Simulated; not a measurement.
# CH9N2Si: results and run times by method

CH9N2Si (SMILES NC[NH2+][SiH3]) has 13 atoms, and is taken here with a charge of +1 and with spin multiplicity 1. A run at the r²SCAN-D4/def2-SVP level (105 basis functions) took 1.2 s, on 2 threads of an Intel Xeon Platinum 8488C (Sapphire Rapids). Every run below took under ten seconds.

Neighbour distances include: Si–N 1.90 Å, C–N 1.38 to 1.57 Å, Si–H 1.46 Å, N–H 1.01 to 1.02 Å. Single points, computed with an electronic-structure code. Each run used 2 threads of an Intel Xeon Platinum 8488C (Sapphire Rapids).
- r²SCAN-D4 (def2-SVP, 105 functions; no search from other starts): 1.2 s; energy −441.95673 hartree, HOMO–LUMO gap 5.45 eV
- HF (STO-3G, 33 functions): 0.14 s; energy −435.59757 hartree

No cost ratio is given, since the runs differ in settings.

The r²SCAN-D4/def2-SVP run was launched with `dft run input.yaml --threads 2 --pin off --max-ram 4350MiB --events-out events.jsonl --progress --plain --runs-dir runs`.

Each time is the wall time of a single run on a shared host, where other jobs can slow it. The program was a development build of December 2026, and later builds may differ in speed. Unless noted, its times include a search for a lower state from other starts. The results hold for the settings shown, and need not be converged.
